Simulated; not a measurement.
How long does r²SCAN take for CH4KN?

CH4KN has 7 atoms, and is taken here as neutral and with spin multiplicity 1. A run at the r²SCAN-D4/def2-SVP level (72 basis functions) finished in 2.6 s, on 1 thread of an Arm Neoverse V1. Every run below took under ten seconds.

Neighbour distances include: K–N 2.49 Å, K–C 3.48 Å, C–N 1.44 Å, N–H 1.02 Å. Single points, run with an electronic-structure code. Each one ran with 1 thread of an Arm Neoverse V1.

Method     Basis                    Energy (hartree)  Wall time  Notes
r²SCAN-D4  def2-SVP (72 functions)  −694.90575        2.6 s      no search from other starts
HF         STO-3G (27 functions)    −686.48588        0.14 s

No cost ratio is given, since the runs differ in settings.

The r²SCAN-D4/def2-SVP run was launched with:
    dft run input.yaml --threads 1 --pin off --max-ram 2610MiB --events-out events.jsonl --progress --plain --runs-dir runs

Each time is the wall time of a single run on a host shared with other jobs, which makes it rough. The program was a development build of December 2026, and later builds may differ in speed. Unless noted, its times include a search for a lower state from other starts. The results hold for the settings shown, and need not be converged.
